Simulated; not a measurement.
CH5F2N2O at 3 levels of theory: results, times and hardware

CH5F2N2O (SMILES N[NH2+]C(O)(F)F) has 11 atoms, and is taken here with a charge of +1 and with spin multiplicity 1. A run at the CCSD(T)/def2-SVP level (109 basis functions) needed 21 s, on 2 threads of an Arm Neoverse V1.

Neighbour distances include: C–F 1.32 to 1.33 Å, C–O 1.31 Å, N–N 1.41 Å, C–N 1.53 Å. Single points, run with an electronic-structure code. Each run used 2 threads of an Arm Neoverse V1.

Method   Basis                       Energy (hartree)  Correlation energy (hartree)  Wall time  Notes
MP2      def2-TZVPP (256 functions)  −424.63980        −1.30949                      9.3 s      6 frozen orbitals
CCSD(T)  def2-SVP (109 functions)    −423.89243        −1.08062                      21 s       6 frozen orbitals

No ratio is drawn from the two times, since the runs differ in settings.

Another geometry was used too. Neighbour distances include: C–F 1.34 Å, C–O 1.30 Å, N–N 1.42 Å, C–N 1.54 Å. Single point, run with an electronic-structure code. Settings: def2-SVP (109 functions); no search from other starts. r²SCAN-D4 took 2.4 s on 2 threads of an Arm Neoverse V1. Result: energy −424.71006 hartree.

The CCSD(T)/def2-SVP run was launched with:
    dft run input.yaml --threads 2 --pin off --max-ram 4350MiB --events-out events.jsonl --progress --plain --runs-dir runs

Times are wall-clock times, each measured once on a host shared with other jobs, which makes it rough. The times of the program are those of a development build of December 2026. Unless noted, its times include a search for a lower state from other starts. Results belong to these settings; their convergence is not shown here.
